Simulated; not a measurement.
# Timings for Cd31SbS32: PBEsol and HSE06

The system is a supercell of composition Cd31SbS32. A run at the HSE06 level (64 atoms, 1×1×1 shifted k mesh) took 67 s, on one NVIDIA GB200 GPU and 8 threads of an Arm Neoverse V2.

Cell: 64 atoms, edges of 11.649 Å, angles of 90°, 24.70 Å³ per atom. Single point with forces, populations and analysis of states, run with an electronic-structure code. Settings: plane waves to 420 eV with PAW; a 1×1×1 shifted k mesh; spin-polarised; symmetry off. HSE06 took 67 s on one NVIDIA GB200 GPU and 8 threads of an Arm Neoverse V2. Result: largest force 0.146 eV/Å.

At one k point in this cell, the results of HSE06 may be off.

Starting cell: 64 atoms, edges of 11.649 Å, angles of 90°, 24.70 Å³ per atom. Its atoms' positions may differ from those above. Relaxation of the atoms, computed with an electronic-structure code. Further output: populations. Settings: plane waves to 420 eV with PAW; a 1×1×1 shifted k mesh; spin-polarised; symmetry off. PBEsol took 9.5 s on one NVIDIA GB200 GPU and 8 threads of an Arm Neoverse V2. Result: gap 0.41 eV, net moment 1.00 μB.

The HSE06 run was launched with `dft run in.yaml --threads 8 --pin off --max-ram 118750MiB --runs-dir r --events-out ev --progress --plain --backend cuda --devices 0, --max-vram 170GiB`.

Each time is the wall time of a single run on a host shared with other jobs, which makes it rough. Other jobs may have used the GPU too. The times of the program are those of a development build of December 2026. With spin, its times can include a search for a lower state. Gaps lie between the cell's highest filled and lowest empty level on the k mesh. Some runs may not have reached the lowest state. The results hold for the settings shown, and need not be converged.
